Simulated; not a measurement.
# How long does r²SCAN take for Ni5Al3?

The system is a crystal of composition Ni5Al3. A relaxation of cell and atoms at the r²SCAN level (8 atoms, 8×8×10 k mesh) needed 7.0 min, on 2 threads of an Intel Xeon at 2.5 GHz (Skylake/Cascade Lake). Every run below took under ten minutes.

Starting cell: 8 atoms, space group Cmmm, edges of 4.943, 4.943 and 3.725 Å, angles of 90°, 90° and 96.9°, 11.30 Å³ per atom. Relaxations of cell and atoms, run with an electronic-structure code. Settings: an 8×8×10 k mesh; no spin polarisation. Hardware for each run: 2 threads of an Intel Xeon at 2.5 GHz (Skylake/Cascade Lake).

| Method | Basis | Relaxed volume (Å³/atom) | Gap (eV) | Wall time |
| --- | --- | --- | --- | --- |
| LDA | PAW, 420 eV | 10.95 | none | 3.2 min |
| PBE | PAW, 420 eV | 11.73 | none | 3.5 min |
| r²SCAN | PAW, 500 eV | 11.34 | none | 7.0 min |

No ratio to PBE is drawn for r²SCAN, since the runs differ in settings.

The r²SCAN run was launched with `dft run input.yaml --threads 2 --pin off --max-ram 5120MiB --backend cpu --events-out ev --progress --plain --runs-dir out`.

Times are wall-clock times, each measured once on a shared host, where other jobs can slow it. The times of the program are those of a development build of December 2026. Results belong to these settings; their convergence is not shown here.
